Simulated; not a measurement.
# Timings for CH5B2N: LDA, CCSD(T) and more

CH5B2N (SMILES NB1BC1) has 9 atoms, and is taken here as neutral and with spin multiplicity 1. A run at the CCSD(T)/def2-TZVPP level (194 basis functions) took 53 s, on 2 threads of an Arm Neoverse V1.

Neighbour distances include: B–N 1.38 Å, B–C 1.50 to 1.67 Å, B–B 1.55 Å, N–H 1.01 Å. Single points, run with an electronic-structure code. Each run used 2 threads of an Arm Neoverse V1.

| Method | Basis | Energy (hartree) | Correlation energy (hartree) | HOMO–LUMO gap (eV) | Dipole (D) | Wall time | Notes |
| --- | --- | --- | --- | --- | --- | --- | --- |
| LDA | def2-TZVPP (194 functions) | −144.18688 | – | 3.61 | – | 1.1 s |  |
| BLYP-D4 | def2-TZVPP (194 functions) | −145.53036 | – | 3.77 | – | 2.1 s |  |
| B97M-V | def2-TZVPP (194 functions) | −145.60360 | – | 4.24 | – | 9.5 s |  |
| r²SCAN-D4 | def2-TZVPP (194 functions) | −145.49548 | – | 4.17 | 3.04 | 4.5 s | also forces |
| CAM-B3LYP-D4 | def2-TZVPP (194 functions) | −145.50364 | – | 8.36 | – | 3.1 s |  |
| HSE06-D4 | def2-TZVPP (194 functions) | −145.39374 | – | 5.06 | – | 2.8 s |  |
| PBE0-D4 | def2-TZVPP (194 functions) | −145.40319 | – | 5.85 | – | 2.7 s |  |
| B2PLYP | def2-TZVPP (194 functions) | −145.44862 | – | – | – | 4.7 s | 4 frozen orbitals |
| MP2 | def2-QZVPP (378 functions) | −145.23097 | −0.61756 | – | – | 22 s | 4 frozen orbitals |
| RPA@PBE | def2-TZVPP (194 functions) | −145.54240 | −0.97089 | – | – | 4.3 s | 4 frozen orbitals |
| CCSD(T) | def2-TZVPP (194 functions) | −145.24471 | −0.63812 | – | – | 53 s | 4 frozen orbitals |

At the same numerical settings on the same kind of machine, B2PLYP/def2-TZVPP took about 4.1 times as long as LDA/def2-TZVPP, RPA@PBE/def2-TZVPP about 3.8 times and CCSD(T)/def2-TZVPP about 46 times. No ratio to LDA/def2-TZVPP is drawn for r²SCAN-D4/def2-TZVPP or MP2/def2-QZVPP, since the runs differ in settings.

The CCSD(T)/def2-TZVPP run was launched with `dft run in.yaml --threads 2 --pin off --events-out ev --progress --plain --max-ram 4352MiB`.

Each time is the wall time of a single run on a shared host, where other jobs can slow it. The program was a development build of December 2026, and later builds may differ in speed. Unless noted, its times include a search for a lower state from other starts. Results belong to these settings; their convergence is not shown here.
